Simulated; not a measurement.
# What r²SCAN and CCSD(T) cost for C3H9AlOSi

C3H9AlOSi has 15 atoms, and is taken here as neutral and with spin multiplicity 1. A run at the CCSD(T)/def2-SVP level (137 basis functions) finished in 12 s, on 2 threads of an Intel Xeon 6975P-C (Granite Rapids). Every run below took under a minute.

Neighbour distances include: Al–Si 2.45 Å, Al–O 1.73 Å, Al–C 1.94 Å, C–O 1.34 Å. Single points, computed with an electronic-structure code. Each one ran with 2 threads of an Intel Xeon 6975P-C (Granite Rapids).

| Method | Basis | Energy (hartree) | Correlation energy (hartree) | Wall time | Notes |
| --- | --- | --- | --- | --- | --- |
| MP2 | def2-TZVPP (334 functions) | −725.62156 | −0.93922 | 9.0 s | 14 frozen orbitals |
| CCSD(T) | def2-SVP (137 functions) | −725.12531 | −0.85329 | 12 s | 14 frozen orbitals |

No cost ratio is given, since the runs differ in settings.

Another geometry was used too. Neighbour distances include: Al–Si 2.42 Å, Al–O 1.67 Å, Al–C 2.00 Å, C–O 1.34 Å. Single point, computed with an electronic-structure code. Settings: def2-SVP (137 functions); no search from other starts. r²SCAN-D4 took 1.4 s on 2 threads of an Intel Xeon 6975P-C (Granite Rapids). Result: energy −726.41987 hartree, HOMO–LUMO gap 3.81 eV.

The CCSD(T)/def2-SVP run was launched with `dft run input.yaml --threads 2 --pin off --max-ram 5220MiB --events-out events.jsonl --progress --plain --runs-dir runs`.

Times are wall-clock times, each measured once on a host shared with other jobs, which makes it rough. The program was a development build of December 2026, and later builds may differ in speed. Unless noted, its times include a search for a lower state from other starts. Results belong to these settings; their convergence is not shown here.
